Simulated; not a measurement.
# Timings for C4H16CrF2N4: PBE, PBE0 and more

C4H16CrF2N4 has 27 atoms, and is taken here as neutral and with spin multiplicity 5, which need not be its ground state. A run at the PBE0-D4/def2-TZVP level (451 basis functions) needed 50 s, on 8 threads of an Arm Neoverse V2.

Neighbour distances include: Cr–F 1.84 Å, Cr–N 2.10 Å, C–N 1.48 Å, C–C 1.52 Å. Single points, run with an electronic-structure code. Settings: def2-TZVP (451 functions); unrestricted; no search from other starts. Each one ran with 8 threads of an Arm Neoverse V2.
- PBE-D4 (started from an earlier run): 20 s; energy −1624.71452 hartree
- r²SCAN-D4 (started from an earlier run): 42 s; energy −1625.28316 hartree
- PBE0-D4: 50 s; energy −1624.76081 hartree

No ratio to PBE-D4 is drawn for r²SCAN-D4 or PBE0-D4, because of different settings or a start from an earlier run.

The PBE0-D4 run was launched with `dft run in.yaml --threads 8 --pin off --events-out ev --progress --plain --max-ram 19148MiB`.

Times are wall-clock times, each measured once on a shared host, where other jobs can slow it. The program was a development build of December 2026, and later builds may differ in speed. The results hold for the settings shown, and need not be converged.
